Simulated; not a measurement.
# How long does PBE0 take for B3PH10?

B3PH10 has 14 atoms, and is taken here with a charge of +1 and with spin multiplicity 2. A run at the PBE0-D4/def2-TZVP level (190 basis functions) needed 7.5 s, on 4 threads of an Arm Neoverse V2, building on an earlier run. Every run below took under ten seconds.

Neighbour distances: B–P 1.95 Å, B–B 1.76 to 1.85 Å, P–H 1.41 to 1.42 Å, B–H 1.21 to 1.36 Å. Single points, run with an electronic-structure code. Settings: def2-TZVP (190 functions); unrestricted; no search from other starts; started from an earlier run. Each run used 4 threads of an Arm Neoverse V2.

| Method | Energy (hartree) | Wall time |
| --- | --- | --- |
| PBE-D4 | −421.24916 | 3.2 s |
| r²SCAN-D4 | −421.46088 | 6.5 s |
| PBE0-D4 | −421.29620 | 7.5 s |

No ratio to PBE-D4 is drawn for r²SCAN-D4 or PBE0-D4, because of a start from an earlier run.

The PBE0-D4 run was launched with `dft run in.yaml --threads 4 --pin off --events-out ev --progress --plain --max-ram 3916MiB`.

Times are wall-clock times, each measured once on a shared host, where other jobs can slow it. The times of the program are those of a development build of December 2026. Results belong to these settings; their convergence is not shown here.
